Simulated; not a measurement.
# Cs8Nb2Pb6Br24: results and run times by method

The system is a supercell of composition Cs8Nb2Pb6Br24. A run at the HSE06 level (40 atoms, 1×1×1 shifted k mesh) needed 47 s, on one NVIDIA H100 GPU and 4 threads of an AMD EPYC 7R13 (Zen 3). Every run below took under a minute.

Cell: 40 atoms, edges of 11.763 Å, angles of 90°, 40.69 Å³ per atom. Single point with forces, populations and analysis of states, computed with an electronic-structure code. Settings: plane waves to 420 eV with PAW; a 1×1×1 shifted k mesh; no spin polarisation; symmetry off. HSE06 took 47 s on one NVIDIA H100 GPU and 4 threads of an AMD EPYC 7R13 (Zen 3). Result: largest force 0.421 eV/Å.

At one k point in this cell, the results of HSE06 may be off.

Starting cell: 40 atoms, edges of 11.763 Å, angles of 90°, 40.69 Å³ per atom. Its atoms' positions may differ from those above. Relaxation of the atoms, computed with an electronic-structure code. Further output: populations. Settings: plane waves to 420 eV with PAW; a 1×1×1 shifted k mesh; no spin polarisation; symmetry off. PBEsol took 49 s on one NVIDIA H100 GPU and 4 threads of an AMD EPYC 7R13 (Zen 3). Result: gap 0.07 eV.

The HSE06 run was launched with `dft run in.yaml --threads 4 --pin off --max-ram 42750MiB --runs-dir r --events-out ev --progress --plain --backend cuda --devices 0, --max-vram 37GiB`.

Each time is the wall time of a single run on a shared host, where other jobs can slow it. Other jobs may have used the GPU too. The program was a development build of December 2026, and later builds may differ in speed. Gaps lie between the cell's highest filled and lowest empty level on the k mesh. Results belong to these settings; their convergence is not shown here.
